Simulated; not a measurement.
# C3H5BO2: results and run times by method

C3H5BO2 (SMILES [BH2-]1[O+]=CC2OC12) has 11 atoms, and is taken here as neutral and with spin multiplicity 1. A run at the CCSD(T)/def2-SVP level (109 basis functions) needed 8.7 s, on 2 threads of an Intel Xeon Platinum 8375C (Ice Lake). Every run below took under ten seconds.

Neighbour distances include: C–O 1.23 to 1.43 Å, B–O 1.62 Å, C–C 1.47 to 1.49 Å, B–C 1.60 Å. Single points, run with an electronic-structure code. Each one ran with 2 threads of an Intel Xeon Platinum 8375C (Ice Lake).

| Method | Basis | Energy (hartree) | Correlation energy (hartree) | Wall time | Notes |
| --- | --- | --- | --- | --- | --- |
| MP2 | def2-TZVPP (256 functions) | −292.01295 | −1.05389 | 5.4 s | 6 frozen orbitals |
| CCSD(T) | def2-SVP (109 functions) | −291.54026 | −0.92203 | 8.7 s | 6 frozen orbitals |

No ratio is drawn from the two times, since the runs differ in settings.

Another geometry was used too. Neighbour distances include: C–O 1.24 to 1.41 Å, B–O 1.54 Å, C–C 1.46 to 1.50 Å, B–C 1.62 Å. Single point, computed with an electronic-structure code. Settings: def2-SVP (109 functions); no search from other starts. r²SCAN-D4 took 1.5 s on 2 threads of an Intel Xeon Platinum 8375C (Ice Lake). Result: energy −292.17203 hartree, HOMO–LUMO gap 2.67 eV.

The CCSD(T)/def2-SVP run was launched with `dft run input.yaml --threads 2 --pin off --max-ram 5220MiB --events-out events.jsonl --progress --plain --runs-dir runs`.

Times are wall-clock times, each measured once on a shared host, where other jobs can slow it. The program was a development build of December 2026, and later builds may differ in speed. Unless noted, its times include a search for a lower state from other starts. Results belong to these settings; their convergence is not shown here.
